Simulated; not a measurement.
# The cost of calculations on C2H5AlGe

C2H5AlGe has 9 atoms, and is taken here as neutral and with spin multiplicity 1. A run at the r²SCAN-D4/def2-SVP level (103 basis functions) finished in 3.3 s, on 2 threads of an Intel Xeon at 2.5 GHz (Skylake/Cascade Lake). Every run below took under ten seconds.

Neighbour distances include: Ge–C 1.98 to 1.99 Å, Al–C 1.96 Å, C–C 1.54 Å, Al–H 1.55 to 1.56 Å. Single points, computed with an electronic-structure code. Hardware for each run: 2 threads of an Intel Xeon at 2.5 GHz (Skylake/Cascade Lake).

| Method | Basis | Energy (hartree) | HOMO–LUMO gap (eV) | Wall time | Notes |
| --- | --- | --- | --- | --- | --- |
| r²SCAN-D4 | def2-SVP (103 functions) | −2398.09429 | 2.23 | 3.3 s | no search from other starts |
| HF | STO-3G (42 functions) | −2368.39959 | – | 0.65 s |  |

No ratio is drawn from the two times, since the runs differ in settings.

The r²SCAN-D4/def2-SVP run was launched with `dft run input.yaml --threads 2 --pin off --max-ram 4350MiB --events-out events.jsonl --progress --plain --runs-dir runs`.

Times are wall-clock times, each measured once on a shared host, where other jobs can slow it. The program was a development build of December 2026, and later builds may differ in speed. Unless noted, its times include a search for a lower state from other starts. The results hold for the settings shown, and need not be converged.
